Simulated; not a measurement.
# How long does HSE06 take for Ga4Sb3P?

The system is a crystal of composition Ga4Sb3P. A run at the HSE06 level (8 atoms, 2×4×2 k mesh) took 39 s, on one NVIDIA H100 GPU and 2 threads of an AMD EPYC 7R13 (Zen 3). Every run below took under five minutes.

Cell: 8 atoms, space group Pm, edges of 6.925, 4.205 and 7.282 Å, angles of 90°, 90.1° and 90°, 26.50 Å³ per atom. Single points with forces, stress and bands on a path, run with an electronic-structure code. Settings: no spin polarisation.
- PBE (plane waves to 420 eV with PAW; 4×6×4 mesh): 40 s on 2 threads of an AMD EPYC 7R13 (Zen 3); no gap, pressure 2.0 GPa, largest force 0.053 eV/Å
- r²SCAN (plane waves to 500 eV with PAW; 4×6×4 mesh): 46 s on 2 threads of an AMD EPYC 7R13 (Zen 3); gap 0.11 eV, pressure 0.0 GPa, largest force 0.001 eV/Å
- HSE06 (plane waves to 420 eV with PAW; 2×4×2 mesh; also fields on a grid): 39 s on one NVIDIA H100 GPU and 2 threads of an AMD EPYC 7R13 (Zen 3); gap 0.20 eV, pressure 0.1 GPa, largest force 0.091 eV/Å

No ratio to PBE is drawn for r²SCAN or HSE06, since the runs differ in hardware or settings. A busy host probably lengthened the runs of PBE, r²SCAN and HSE06.

Starting cell: 8 atoms, space group Pm, edges of 7.002, 4.259 and 7.372 Å, angles of 90°, 90.1° and 90°, 27.48 Å³ per atom. Relaxation of cell and atoms, computed with an electronic-structure code. Further output: fields on a grid. Settings: plane waves to 500 eV with PAW; a 4×6×4 k mesh; no spin polarisation. r²SCAN took 3.9 min on 2 threads of an AMD EPYC 7R13 (Zen 3). Result: relaxed volume 26.50 Å³/atom, gap 0.11 eV.

A busy host probably lengthened the run of r²SCAN.

The r²SCAN (relaxation) run was launched with `dft run input.yaml --threads 2 --pin off --max-ram 20275MiB --backend cpu --events-out ev --progress --plain --runs-dir out`.

Each time is the wall time of a single run on a shared host, where other jobs can slow it. Other jobs may have used the GPU too. The times of the program are those of a development build of December 2026. Gaps are read on the k mesh, which can miss the band edges. Results belong to these settings; their convergence is not shown here.
